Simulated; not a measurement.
# What PBE and B3LYP cost for C12H24Cl3MnO3

C12H24Cl3MnO3 has 43 atoms, and is taken here with a charge of −1 and with spin multiplicity 6, which need not be its ground state. A run at the B3LYP-D4/def2-TZVP level (765 basis functions) finished in 9.5 s, on one NVIDIA H100 GPU and 2 threads of an AMD EPYC 7R13 (Zen 3), building on an earlier run.

Neighbour distances include: Mn–Cl 2.23 to 2.29 Å, Mn–O 2.07 to 2.35 Å, C–O 1.44 to 1.46 Å, C–C 1.52 to 1.55 Å. Single points, computed with an electronic-structure code. Settings: def2-TZVP (765 functions); unrestricted; no search from other starts; density fitting. Each run used one NVIDIA H100 GPU and 2 threads of an AMD EPYC 7R13 (Zen 3).

| Method | Energy (hartree) | Wall time | Notes |
| --- | --- | --- | --- |
| LDA | −3216.72846 | 7.0 s | started from an earlier run |
| PBE-D4 | −3227.90001 | 8.5 s | started from an earlier run |
| r²SCAN-D4 | −3229.07055 | 13 s | started from an earlier run |
| B3LYP-D4 | −3229.71562 | 9.5 s | started from an earlier run |
| HSE06-D4 | −3228.04501 | 12 s | started from an earlier run |
| PBE0-D4 | −3228.11760 | 12 s |  |

No ratio to PBE-D4 is drawn for the higher levels, because of different settings or a start from an earlier run. The highest filled level lies above zero in at least one run, where the extra charge is then held only by the finite basis.

The B3LYP-D4 run was launched with `dft run in.yaml --threads 2 --pin off --events-out ev --progress --plain --max-ram 22528MiB --backend cuda --devices 0, --max-vram 18GiB`.

Times are wall-clock times, each measured once on a host shared with other jobs, which makes it rough. Other jobs may have used the GPU too. The times of the program are those of a development build of December 2026. The results hold for the settings shown, and need not be converged.
